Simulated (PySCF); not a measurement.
# How long does PBE0 take for C4H7O?

C4H7O (SMILES CCC[C]=O) has 12 atoms, and is taken here as neutral and with spin multiplicity 2. A run at the PBE0-D3(BJ)/def2-TZVP level (197 basis functions) needed 16 s in PySCF, on 1 thread of an Arm Neoverse V1.

Neighbour distances: C–O 1.18 Å, C–C 1.51 to 1.52 Å, C–H 1.10 to 1.11 Å. Single points, run with PySCF 2.14.0 (with in-house routines). Settings: def2-TZVP (197 functions); unrestricted; density fitting. Each one ran with 1 thread of an Arm Neoverse V1.

| Method | Energy (hartree) | Dipole (D) | Wall time |
| --- | --- | --- | --- |
| TPSS-D3(BJ) | −231.94520 | 2.57 | 47 s |
| B97-2 | −231.81297 | 2.68 | 16 s |
| PBE0-D3(BJ) | −231.62867 | 2.70 | 16 s |

No ratio to TPSS-D3(BJ) is drawn for B97-2 or PBE0-D3(BJ), since the runs differ in settings.

Each time is the wall time of a single run on a shared host, where other jobs can slow it. The results hold for the settings shown, and need not be converged.
